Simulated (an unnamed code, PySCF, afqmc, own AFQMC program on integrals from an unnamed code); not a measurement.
How long does CCSDT(Q) take for BH4?

BH4 has 5 atoms, and is taken here with a charge of −1 and with spin multiplicity 1. A run at the CCSDT(Q)/aug-cc-pVTZ level (138 basis functions) finished in 7.5 s in the unnamed code, on one NVIDIA H100 GPU and 2 threads of an AMD EPYC 7R13 (Zen 3).

Neighbour distances: B–H 1.24 Å. The geometry need not be a minimum. Single points, computed with the unnamed code.

Method    Basis                        Energy (hartree)  Correlation energy (hartree)  HOMO–LUMO gap (eV)  Wall time  Hardware                                            Notes
BLYP      aug-cc-pVTZ (138 functions)  −27.23703         –                             –                   1.3 s      1 × NVIDIA H100 + 2 threads, AMD EPYC 7R13 (Zen 3)
PBE       aug-cc-pVTZ (138 functions)  −27.20610         –                             3.85                1.8 s      1 × NVIDIA H100 + 2 threads, AMD EPYC 7R13 (Zen 3)
r²SCAN    aug-cc-pVTZ (138 functions)  −27.23886         –                             –                   1.3 s      1 × NVIDIA H100 + 2 threads, AMD EPYC 7R13 (Zen 3)
HF        aug-cc-pVTZ (138 functions)  −26.98735         –                             –                   0.49 s     1 thread, AMD EPYC 7R13 (Zen 3)                     unrestricted
B3LYP     aug-cc-pVTZ (138 functions)  −27.27889         –                             –                   1.2 s      1 × NVIDIA H100 + 2 threads, AMD EPYC 7R13 (Zen 3)
PBE0      aug-cc-pVTZ (138 functions)  −27.21710         –                             5.38                1.2 s      1 × NVIDIA H100 + 2 threads, AMD EPYC 7R13 (Zen 3)
ωB97M-V   aug-cc-pVTZ (138 functions)  −27.22769         –                             7.87                1.5 s      1 × NVIDIA H100 + 2 threads, AMD EPYC 7R13 (Zen 3)
B2PLYP    aug-cc-pVTZ (138 functions)  −27.22608         –                             –                   1.3 s      1 × NVIDIA H100 + 2 threads, AMD EPYC 7R13 (Zen 3)  1 frozen orbital
RPA@PBE   aug-cc-pVTZ (138 functions)  −27.31227         −0.33580                      –                   1.5 s      1 × NVIDIA H100 + 2 threads, AMD EPYC 7R13 (Zen 3)  1 frozen orbital
CCSD(T)   aug-cc-pVTZ (138 functions)  −27.18622         −0.19887                      –                   2.8 s      1 × NVIDIA H100 + 2 threads, AMD EPYC 7R13 (Zen 3)  1 frozen orbital
CCSD(T)   def2-QZVPPD (195 functions)  −27.19331         −0.20368                      –                   22 s       1 thread, Arm Neoverse V1                           1 frozen orbital
BCCD(T)   aug-cc-pVTZ (138 functions)  −27.18625         −0.19890                      –                   1.8 s      1 × NVIDIA H100 + 2 threads, AMD EPYC 7R13 (Zen 3)  1 frozen orbital
CCSDT(Q)  aug-cc-pVTZ (138 functions)  −27.18700         −0.19965                      –                   7.5 s      1 × NVIDIA H100 + 2 threads, AMD EPYC 7R13 (Zen 3)  1 frozen orbital
CCSDTQ    aug-cc-pVDZ (59 functions)   −27.15493         −0.17744                      –                   36 s       1 × NVIDIA H100 + 2 threads, AMD EPYC 7R13 (Zen 3)  1 frozen orbital

No ratio to PBE/aug-cc-pVTZ is drawn for the higher levels, because of different hardware or settings or a GPU on a shared host. CCSDT(Q)/aug-cc-pVTZ lies 0.78 millihartree below CCSD(T)/aug-cc-pVTZ. A busy host probably lengthened the run of CCSD(T)/aug-cc-pVTZ.

Neighbour distances at the start: B–H 1.24 Å. Geometry optimisations, computed with the unnamed code.

Method     Basis                        Energy (hartree)  Correlation energy (hartree)  Wall time  Hardware                                                Notes
PBE-D4     def2-TZVPPD (105 functions)  −27.20771         –                             2.5 s      2 threads, Arm Neoverse V1
r²SCAN-D4  def2-TZVPPD (105 functions)  −27.23909         –                             4.4 s      2 threads, Arm Neoverse V1
B3LYP-D4   def2-TZVPPD (105 functions)  −27.28168         –                             2.8 s      2 threads, Arm Neoverse V1
B2PLYP     def2-TZVPPD (105 functions)  −27.22555         –                             7.5 s      2 threads, Arm Neoverse V1                              1 frozen orbital
MP2        def2-TZVPPD (105 functions)  −27.15470         −0.16720                      16 s       1 thread, Intel Xeon at 2.5 GHz (Skylake/Cascade Lake)  1 frozen orbital
CCSD(T)    aug-cc-pV(T+d)Z              −27.18622         −0.19887                      98 s       2 threads, Intel Xeon Platinum 8259CL (Cascade Lake)    1 frozen orbital

No ratio to PBE-D4/def2-TZVPPD is drawn for the higher levels, because of different hardware or settings or possibly different numbers of steps.

Another geometry was used too. Neighbour distances: B–H 1.25 Å. Single point, computed with afqmc (an in-house AFQMC program). Settings: def2-TZVPD (73 functions); 8 correlated electrons; integrals made beforehand. AFQMC/CISD (phaseless, with the CISD trial state; statistical error 0.08 millihartree) result: energy −27.17663 hartree.

Another geometry was used too. Neighbour distances: B–H 1.23 Å. Single points, computed with PySCF 2.14.0. Settings: STO-3G (9 functions). Each run used 1 thread of an Arm Neoverse V1.

Method    Energy (hartree)  Correlation energy (hartree)  HOMO–LUMO gap (eV)  Notes
PBE       −26.76675         –                             17.82
r²SCAN    −26.80314         –                             18.88
PBE0      −26.78220         –                             21.06
B2PLYP    −26.74994         –                             –                   1 frozen orbital
MP2       −26.59449         −0.04697                      –                   1 frozen orbital
CISD      −26.61361         −0.06610                      –                   1 frozen orbital
CCSD(T)   −26.61573         −0.06821                      –                   1 frozen orbital
CCSDT(Q)  −26.61579         −0.06828                      –                   1 frozen orbital

No ratio to PBE is drawn for the higher levels, because of a very short run. The highest filled level lies above zero in at least one run, where the extra charge is then held only by the finite basis.

The CCSDT(Q)/aug-cc-pVTZ run was launched with:
    dft run in.yaml --threads 2 --pin off --events-out ev --progress --plain --max-ram 16896MiB --backend cuda --devices 0, --max-vram 18GiB

Times are wall-clock times, each measured once on a shared host, where other jobs can slow it. Other jobs may have used the GPU too. The times of the unnamed code are those of a development build of December 2026. Unless noted, its times include a search for a lower state from other starts. Results belong to these settings; their convergence is not shown here.
